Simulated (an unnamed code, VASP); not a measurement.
# The cost of calculations on LiBa2OsO6

The system is a crystal of composition LiBa2OsO6. A run at the r²SCAN level (10 atoms, 4×4×4 k mesh) needed 5.4 min in VASP, with 1 MPI rank on an Intel Xeon Platinum 8259CL (Cascade Lake).

Starting cell: 10 atoms, space group Fm-3m, edges of 5.731 Å, angles of 60°, 13.31 Å³ per atom. Relaxation of cell and atoms, run with the unnamed code. Settings: plane waves to 420 eV with PAW; an 8×8×8 k mesh; no spin polarisation; PBEsol. Result: relaxed volume 12.92 Å³/atom, no gap.

Another cell: 10 atoms, space group Fm-3m, edges of 5.724 Å, angles of 60°, 13.26 Å³ per atom. Single point with forces, stress and fields on a grid, run with VASP 6.6.1. Settings: plane waves to 520 eV with PAW (Ba_sv, Li_sv, O, Os); a 4×4×4 k mesh; no spin polarisation. r²SCAN took 5.4 min with 1 MPI rank on an Intel Xeon Platinum 8259CL (Cascade Lake). Result: no gap, largest force 0.413 eV/Å.

The time of r²SCAN includes a first step with PBE, which took 87 s.

Each step of the r²SCAN run was launched with `mpirun -np 1 vasp_std > vasp.out`.

Times are wall-clock times, each measured once on a host shared with other jobs, which makes it rough. Results belong to these settings; their convergence is not shown here.
